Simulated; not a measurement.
The cost of calculations on GaSn6O16

The system is a supercell of composition GaSn6O16 with a charge of −4 per cell. A run at the HSE06 level (23 atoms, 1×1×1 shifted k mesh) finished in 96 s, on 8 threads of an Intel Xeon Platinum 8175M (Skylake).

Cell: 23 atoms, edges of 6.827, 6.827 and 6.476 Å, angles of 90°, 13.12 Å³ per atom. Single points with forces, run with an electronic-structure code. Settings: spin-polarised; total moment held. Each one ran with 8 threads of an Intel Xeon Platinum 8175M (Skylake).

Method  Basis                         k mesh         Gap (eV)  Largest force (eV/Å)  Net moment (μB)  Wall time
LDA     PAW (an earlier set), 420 eV  1×1×1 shifted  0.13      0.556                 1.00             4.1 s
PBE     PAW (an earlier set), 420 eV  2×2×2 shifted  0.29      0.061                 1.00             10 s
r²SCAN  PAW (an earlier set), 500 eV  1×1×1 shifted  0.37      0.532                 1.00             9.4 s
HSE06   PAW (an earlier set), 420 eV  1×1×1 shifted  1.04      2.570                 1.00             96 s

No ratio to PBE is drawn for r²SCAN or HSE06, since the runs differ in settings. The gap is 0.91 eV wider with HSE06 than with LDA.

The HSE06 run was launched with:
    dft run input.yaml --threads 8 --pin off --max-ram 18841MiB --backend cpu --events-out ev --progress --plain --runs-dir out

Times are wall-clock times, each measured once on a host shared with other jobs, which makes it rough. The times of the program are those of a development build of December 2026. With spin, its times can include a search for a lower state. Gaps lie between the cell's highest filled and lowest empty level on the k mesh. The 1×1×1 mesh is coarse, and a denser one would cost more. Results belong to these settings; their convergence is not shown here.
